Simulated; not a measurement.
# LaMnSi: results and run times by method

The system is a crystal of composition LaMnSi. A relaxation of cell and atoms at the r²SCAN level (6 atoms, 8×8×6 k mesh) finished in 95 s, on 8 threads of an Arm Neoverse V1. Every run below took under five minutes.

Starting cell: 6 atoms, space group P4/nmm, edges of 4.340, 4.340 and 7.137 Å, angles of 90°, 22.41 Å³ per atom. Relaxations of cell and atoms, run with an electronic-structure code. Further output: populations. Settings: an 8×8×6 k mesh; spin-polarised. Hardware for each run: 8 threads of an Arm Neoverse V1.

| Method | Basis | Relaxed volume (Å³/atom) | Gap (eV) | Net moment (μB) | Wall time | Notes |
| --- | --- | --- | --- | --- | --- | --- |
| PBE | PAW, 420 eV | 20.91 | none | 3.74 | 2.2 min |  |
| PBEsol | PAW, 420 eV | 19.74 | none | 3.61 | 2.3 min |  |
| r²SCAN | PAW, 500 eV | 22.26 | none | 7.47 | 95 s | also fields on a grid |

No ratio to PBE is drawn for r²SCAN, since the runs differ in settings.

The r²SCAN run was launched with `dft run input.yaml --threads 8 --pin off --max-ram 14336MiB --backend cpu --events-out ev --progress --plain --runs-dir out`.

Each time is the wall time of a single run on a shared host, where other jobs can slow it. The program was a development build of December 2026, and later builds may differ in speed. Some runs may not have reached the lowest state. Results belong to these settings; their convergence is not shown here.
